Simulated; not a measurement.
# Timings for SiH4Se2S: r²SCAN, CCSD(T) and more

SiH4Se2S (SMILES S[SiH2][Se][SeH]) has 8 atoms, and is taken here as neutral and with spin multiplicity 1. A run at the CCSD(T)/def2-SVP level (120 basis functions) finished in 48 s, on 2 threads of an AMD EPYC (Zen 3).

Neighbour distances include: Se–Se 2.35 Å, Si–Se 2.30 Å, Si–S 2.14 Å, Se–H 1.48 Å. Single points, run with an electronic-structure code. Each one ran with 2 threads of an AMD EPYC (Zen 3).
- PBE0 (def2-TZVPD, 239 functions; also forces): 34 s; energy −5492.46159 hartree, HOMO–LUMO gap 5.05 eV, dipole 1.30 D
- MP2 (def2-TZVPP, 236 functions; 28 frozen orbitals): 30 s; energy −5489.41918 hartree, correlation energy −0.84655 hartree
- CCSD(T) (def2-SVP, 120 functions; 28 frozen orbitals): 48 s; energy −5488.49118 hartree, correlation energy −0.76053 hartree

No ratio to PBE0/def2-TZVPD is drawn for MP2/def2-TZVPP or CCSD(T)/def2-SVP, since the runs differ in settings.

Another geometry was used too. Neighbour distances include: Se–Se 2.30 Å, Si–Se 2.33 Å, Si–S 2.14 Å, Se–H 1.45 Å. Single point, run with an electronic-structure code. Settings: def2-SVP (120 functions); no search from other starts. r²SCAN-D4 took 8.4 s on 2 threads of an AMD EPYC (Zen 3). Result: energy −5492.39148 hartree.

The CCSD(T)/def2-SVP run was launched with `dft run input.yaml --threads 2 --pin off --max-ram 4350MiB --events-out events.jsonl --progress --plain --runs-dir runs`.

Times are wall-clock times, each measured once on a shared host, where other jobs can slow it. The times of the program are those of a development build of December 2026. Unless noted, its times include a search for a lower state from other starts. Results belong to these settings; their convergence is not shown here.
